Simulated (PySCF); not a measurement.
# The cost of calculations on B2SiH6SO

B2SiH6SO (SMILES BOBS[SiH3]) has 11 atoms, and is taken here as neutral and with spin multiplicity 1. An NMR calculation at the B3LYP/pcSseg-2 level (278 basis functions) needed 30 s in PySCF, on 1 thread of an Arm Neoverse V2. Every run below took under a minute.

Neighbour distances include: Si–S 2.16 Å, B–S 1.81 Å, B–O 1.34 Å, Si–H 1.49 Å. NMR calculations, computed with PySCF 2.14.0 (with in-house routines). Settings: pcSseg-2 (278 functions); density fitting. Each one ran with 1 thread of an Arm Neoverse V2.

| Method | Mean H shielding (ppm) | HOMO–LUMO gap (eV) | Wall time |
| --- | --- | --- | --- |
| BLYP | 26.26 | 4.59 | 36 s |
| PBE | 25.97 | 4.61 | 38 s |
| B3LYP | 26.37 | 6.30 | 30 s |
| CAM-B3LYP | 26.33 | 9.07 | 43 s |
| PBE0 | 26.17 | 6.77 | 31 s |

With matching settings and hardware, B3LYP took about 0.80 times as long as PBE. A ratio under one can come from fewer iterations or a quieter host. No ratio to PBE is drawn for CAM-B3LYP or PBE0, because of possibly different loads on the hosts.

Times are wall-clock times, each measured once on a shared host, where other jobs can slow it. Results belong to these settings; their convergence is not shown here.
